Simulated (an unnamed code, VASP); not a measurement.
# What r²SCAN cost for Ta16

The system is a slab of composition Ta16. A run at the r²SCAN+rVV10 level (16 atoms, 12×4×1 k mesh) needed 12 s in the unnamed code, on one NVIDIA H100 GPU and 2 threads of an AMD EPYC 7R13 (Zen 3).

Cell: 16 atoms, edges of 3.295, 9.319 and 26.757 Å, angles of 90°. Single point with forces, run with the unnamed code. Settings: plane waves to 500 eV with PAW (an earlier set); a 12×4×1 k mesh; no spin polarisation. r²SCAN+rVV10 took 12 s on one NVIDIA H100 GPU and 2 threads of an AMD EPYC 7R13 (Zen 3). Result: no gap, largest force 1.428 eV/Å.

The forces show that the atoms are well away from equilibrium.

Another structure of this composition, at the start: 16 atoms, edges of 4.695, 4.695 and 28.376 Å, angles of 90°, 90° and 120°. Relaxation of the atoms, run with VASP 6.6.1. Settings: plane waves to 520 eV with PAW (Ta_pv); a 10×10×1 k mesh; no spin polarisation; PBE. Result: no gap.

Each time is the wall time of a single run on a host shared with other jobs, which makes it rough. Other jobs may have used the GPU too. The times of the unnamed code are those of a development build of December 2026. Results belong to these settings; their convergence is not shown here.
